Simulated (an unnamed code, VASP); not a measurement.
# Al49N48: results and run times by method

The system is a supercell of composition Al49N48 with a charge of −1 per cell. A run at the HSE06 level (97 atoms, 1×1×1 shifted k mesh) finished in 16 s in the unnamed code, on one NVIDIA GB200 GPU and 8 threads of an Arm Neoverse V2.

Cell: 97 atoms, edges of 9.341, 10.787 and 9.967 Å, angles of 90°, 10.35 Å³ per atom. Single point with forces, populations and analysis of states, run with the unnamed code. Settings: plane waves to 420 eV with PAW; a 1×1×1 shifted k mesh; no spin polarisation; symmetry off. HSE06 took 16 s on one NVIDIA GB200 GPU and 8 threads of an Arm Neoverse V2. Result: gap 2.32 eV, largest force 0.192 eV/Å.

The cell is the same as above. Single point with forces, stress and fields on a grid, run with VASP 6.6.1. Settings: plane waves to 520 eV with PAW (Al, N); a 1×1×1 shifted k mesh; no spin polarisation; symmetry off. PBEsol result: largest force 0.044 eV/Å.

The HSE06 run was launched with `dft run in.yaml --threads 8 --pin off --max-ram 118750MiB --runs-dir r --events-out ev --progress --plain --backend cuda --devices 0, --max-vram 170GiB`.

Each time is the wall time of a single run on a shared host, where other jobs can slow it. Other jobs may have used the GPU too. The unnamed code was a development build of December 2026, and later builds may differ in speed. Gaps lie between the cell's highest filled and lowest empty level on the k mesh. The results hold for the settings shown, and need not be converged.
